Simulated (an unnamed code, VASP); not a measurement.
# How long does r²SCAN take for Na2BaNiP2O8?

The system is a crystal of composition Na2BaNiP2O8. A relaxation at fixed volume at the r²SCAN level (14 atoms, 4×4×4 k mesh) finished in 48 s in the unnamed code, on 4 threads of an Intel Xeon 6975P-C (Granite Rapids).

Starting cell: 14 atoms, space group P-3m1, edges of 5.370, 5.370 and 7.058 Å, angles of 90°, 90° and 120°, 12.59 Å³ per atom. Relaxation at fixed volume, computed with the unnamed code. Further output: populations. Settings: plane waves to 500 eV with PAW; a 4×4×4 k mesh; spin-polarised. r²SCAN took 48 s on 4 threads of an Intel Xeon 6975P-C (Granite Rapids). Result: gap 2.98 eV, net moment 2.00 μB.

The cell is the same as at the start above. Single point with forces, stress and populations, computed with VASP 6.6.1. Settings: plane waves to 600 eV with PAW (Ba_sv, Na_pv, Ni, O, P); a 4×4×4 k mesh; spin-polarised; PBE. Result: gap 1.41 eV, pressure −0.1 GPa, largest force 0.076 eV/Å, net moment 2.00 μB.

The r²SCAN run was launched with `dft run input.yaml --threads 4 --pin off --max-ram 10240MiB --backend cpu --events-out ev --progress --plain --runs-dir out`.

Each time is the wall time of a single run on a host shared with other jobs, which makes it rough. The unnamed code was a development build of December 2026, and later builds may differ in speed. With spin, its times can include a search for a lower state. Gaps are read on the k mesh, which can miss the band edges. The results hold for the settings shown, and need not be converged.
